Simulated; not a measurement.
CH8MgSi at 12 levels of theory: results, times and hardware

CH8MgSi has 11 atoms, and is taken here as neutral and with spin multiplicity 1. A run at the CCSD(T)/def2-TZVPP level (217 basis functions) needed 69 s, on 4 threads of an Arm Neoverse V1. Every run below took under five minutes.

Neighbour distances include: Mg–Si 2.85 Å, Mg–C 2.07 Å, Si–H 1.49 to 1.50 Å, Mg–H 1.80 to 1.83 Å. The geometry comes from a search for a transition state. Single points, computed with an electronic-structure code. Hardware for each run: 4 threads of an Arm Neoverse V1.

Method     Basis                       Energy (hartree)  Correlation energy (hartree)  HOMO–LUMO gap (eV)  Wall time  Notes
BLYP-D4    def2-TZVPP (217 functions)  −532.39632        –                             –                   1.4 s
PBE-D4     def2-TZVPP (217 functions)  −532.07837        –                             –                   1.6 s
B97M-V     def2-TZVPP (217 functions)  −532.30596        –                             –                   7.0 s
r²SCAN-D4  def2-TZVPP (217 functions)  −532.33621        –                             –                   3.0 s
HF         STO-3G (31 functions)       −524.61031        –                             –                   0.10 s
B3LYP-D4   def2-TZVPP (217 functions)  −532.48314        –                             –                   1.6 s
PBE0-D4    def2-TZVPP (217 functions)  −532.13426        –                             5.02                2.0 s
ωB97M-V    def2-TZVPP (217 functions)  −532.32444        –                             –                   6.5 s
B2PLYP     def2-TZVPP (217 functions)  −532.17509        –                             –                   3.4 s      7 frozen orbitals
MP2        def2-QZVPP (430 functions)  −531.61780        −0.62692                      –                   13 s       7 frozen orbitals
RPA@PBE    def2-TZVPP (217 functions)  −531.94005        −1.00689                      –                   4.7 s      7 frozen orbitals
CCSD(T)    def2-TZVPP (217 functions)  −531.60770        −0.63728                      –                   69 s       7 frozen orbitals

At the same numerical settings on the same kind of machine, B2PLYP/def2-TZVPP took about 2.2 times as long as PBE-D4/def2-TZVPP, RPA@PBE/def2-TZVPP about 3.0 times and CCSD(T)/def2-TZVPP about 44 times. No ratio to PBE-D4/def2-TZVPP is drawn for MP2/def2-QZVPP, since the runs differ in settings.

The CCSD(T)/def2-TZVPP run was launched with:
    dft run in.yaml --threads 4 --pin off --events-out ev --progress --plain --max-ram 9574MiB

Each time is the wall time of a single run on a host shared with other jobs, which makes it rough. The times of the program are those of a development build of December 2026. Unless noted, its times include a search for a lower state from other starts. Results belong to these settings; their convergence is not shown here.
